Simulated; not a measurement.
How long does r²SCAN take for MoHO2ClF2?

MoHO2ClF2 has 7 atoms, and is taken here as neutral and with spin multiplicity 3, which need not be its ground state. A run at the r²SCAN-D4/def2-SVP level (110 basis functions) took 6.9 s, on 2 threads of an Arm Neoverse V2. Every run below took under ten seconds.

Neighbour distances: Mo–Cl 2.94 Å, Mo–F 1.77 to 1.78 Å, Mo–O 1.66 Å, Cl–H 1.28 Å. Single points, computed with an electronic-structure code. Settings: unrestricted. Hardware for each run: 2 threads of an Arm Neoverse V2.

Method     Basis                     Energy (hartree)  Wall time  Notes
r²SCAN-D4  def2-SVP (110 functions)  −878.58599        6.9 s      no search from other starts; core potential
HF         STO-3G (57 functions)     −4734.89705       8.4 s

No ratio is drawn from the two times, since the runs differ in settings. ⟨S²⟩ of the unrestricted determinant reaches 2.35, against 2.00 for a pure spin state.

The r²SCAN-D4/def2-SVP run was launched with:
    dft run input.yaml --threads 2 --pin off --max-ram 5220MiB --events-out events.jsonl --progress --plain --runs-dir runs

Each time is the wall time of a single run on a host shared with other jobs, which makes it rough. The program was a development build of December 2026, and later builds may differ in speed. Unless noted, its times include a search for a lower state from other starts. The results hold for the settings shown, and need not be converged.
